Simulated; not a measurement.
What HF and r²SCAN cost for CH5AlSn

CH5AlSn (SMILES [CH3][AlH][SnH]) has 8 atoms, and is taken here as neutral and with spin multiplicity 3, which need not be its ground state. A run at the r²SCAN-D4/def2-SVP level (83 basis functions) needed 6.3 s, on 1 thread of an Arm Neoverse V2.

Neighbour distances include: Al–Sn 2.60 Å, Al–C 2.01 Å, Sn–H 1.86 Å, Al–H 1.56 Å. Single points, run with an electronic-structure code. Settings: unrestricted. Each run used 1 thread of an Arm Neoverse V2.

Method     Basis                    Energy (hartree)  Wall time  Notes
r²SCAN-D4  def2-SVP (83 functions)  −497.69762        6.3 s      no search from other starts; core potential
HF         STO-3G (46 functions)    −6242.52975       1.8 s

No cost ratio is given, since the runs differ in settings.

The r²SCAN-D4/def2-SVP run was launched with:
    dft run input.yaml --threads 1 --pin off --max-ram 2610MiB --events-out events.jsonl --progress --plain --runs-dir runs

Times are wall-clock times, each measured once on a shared host, where other jobs can slow it. The program was a development build of December 2026, and later builds may differ in speed. Unless noted, its times include a search for a lower state from other starts. The results hold for the settings shown, and need not be converged.
